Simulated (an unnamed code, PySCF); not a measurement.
# The cost of calculations on BH3S3

BH3S3 (SMILES SB(S)S) has 7 atoms, and is taken here as neutral and with spin multiplicity 1. A run at the CCSD(T)/aug-cc-pVDZ level (131 basis functions) finished in 1.9 min in PySCF, on 1 thread of an Intel Xeon at 2.7 GHz.

Neighbour distances at the start: B–S 1.82 to 1.92 Å, S–H 1.43 to 1.45 Å. Geometry optimisations, run with the unnamed code.

| Method | Basis | Energy (hartree) | Dipole (D) | Hardware | Notes |
| --- | --- | --- | --- | --- | --- |
| BLYP-D4 | STO-3G (35 functions) | −1207.64969 | 1.32 | 1 thread, Arm Neoverse V1 | no search from other starts |
| r²SCAN-D4 | def2-SVP (83 functions) | −1220.83571 | 1.95 | 2 threads, AMD EPYC 7R43 (Zen 3) |  |
| r²SCANh | def2-SVP (83 functions) | −1220.82789 | 1.96 | 2 threads, Arm Neoverse V1 |  |

No ratio to BLYP-D4/STO-3G is drawn for r²SCAN-D4/def2-SVP or r²SCANh/def2-SVP, since the runs differ in hardware and settings.

Another geometry was used too. Neighbour distances: B–S 1.80 to 1.81 Å, S–H 1.34 Å. Single points, computed with PySCF 2.14.0. Each run used 1 thread of an Intel Xeon at 2.7 GHz.

| Method | Basis | Energy (hartree) | Correlation energy (hartree) | HOMO–LUMO gap (eV) | Dipole (D) | Wall time | Notes |
| --- | --- | --- | --- | --- | --- | --- | --- |
| HF | def2-SVP (83 functions) | −1218.71830 | – | 13.29 | 2.02 | 5.4 s | also forces |
| PBE0 | def2-SVP (83 functions) | −1220.47524 | – | 7.04 | 1.92 | 25 s | also forces |
| CCSD(T) | aug-cc-pVDZ (131 functions) | −1219.71561 | −0.58845 | – | – | 1.9 min | 16 frozen orbitals |

At the same numerical settings on the same kind of machine, PBE0/def2-SVP took about 4.6 times as long as HF/def2-SVP. No ratio to HF/def2-SVP is drawn for CCSD(T)/aug-cc-pVDZ, since the runs differ in settings.

The CCSD(T)/aug-cc-pVDZ run was launched with `OMP_NUM_THREADS=1 python run.py`.

Each time is the wall time of a single run on a shared host, where other jobs can slow it. Results belong to these settings; their convergence is not shown here.
